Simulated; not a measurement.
# What PBE and r²SCAN cost for WTlF6

The system is a crystal of composition WTlF6. A run at the r²SCAN level (8 atoms, 8×8×8 k mesh) finished in 3.7 min, on 1 thread of an Intel Xeon 6975P-C (Granite Rapids). Every run below took under five minutes.

Cell: 8 atoms, space group I4/m, edges of 6.712 Å, angles of 121.1°, 121.1° and 88.1°, 26.27 Å³ per atom. Single points with forces, stress, bands on a path, DOS, Bader charges, populations and fields on a grid, run with an electronic-structure code. Settings: an 8×8×8 k mesh. Each one ran with 1 thread of an Intel Xeon 6975P-C (Granite Rapids).
- LDA (plane waves to 420 eV with PAW; spin-polarised): 4.8 min; no gap, pressure −3.6 GPa, largest force 0.797 eV/Å, net moment 1.00 μB
- PBE+U (plane waves to 420 eV with PAW; U = 6.2 eV on W; no spin polarisation): 3.2 min; no gap, pressure 0.5 GPa, largest force 0.348 eV/Å
- r²SCAN (plane waves to 500 eV with PAW; no spin polarisation): 3.7 min; no gap, pressure −1.9 GPa, largest force 0.525 eV/Å

No ratio to PBE+U is drawn for r²SCAN, since the runs differ in settings.

The r²SCAN run was launched with `dft run input.yaml --threads 1 --pin off --max-ram 2560MiB --backend cpu --events-out ev --progress --plain --runs-dir out`.

Each time is the wall time of a single run on a shared host, where other jobs can slow it. The program was a development build of December 2026, and later builds may differ in speed. With spin, its times can include a search for a lower state. The results hold for the settings shown, and need not be converged.
